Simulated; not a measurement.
# How long does r²SCAN take for Mg4Rh?

The system is a crystal of composition Mg4Rh. A run at the r²SCAN level (5 atoms, 8×8×8 k mesh) needed 27 s, on 1 thread of an Intel Xeon at 2.5 GHz (Skylake/Cascade Lake). Every run below took under five minutes.

Cell: 5 atoms, space group Im-3m, edges of 5.332 Å, angles of 109.5°, 23.34 Å³ per atom. Single points with forces and stress, run with an electronic-structure code. Settings: an 8×8×8 k mesh; no spin polarisation. Each one ran with 1 thread of an Intel Xeon at 2.5 GHz (Skylake/Cascade Lake).

| Method | Basis | Gap (eV) | Pressure (GPa) | Wall time | Notes |
| --- | --- | --- | --- | --- | --- |
| PBE | PAW, 420 eV | none | 0.0 | 2.8 min | also bands on a path, DOS, Bader charges and populations |
| r²SCAN | PAW, 500 eV | none | −0.9 | 27 s |  |

No ratio is drawn from the two times, since the runs differ in settings.

The r²SCAN run was launched with `dft run input.yaml --threads 1 --pin off --max-ram 2560MiB --backend cpu --events-out ev --progress --plain --runs-dir out`.

Times are wall-clock times, each measured once on a host shared with other jobs, which makes it rough. The program was a development build of December 2026, and later builds may differ in speed. The results hold for the settings shown, and need not be converged.
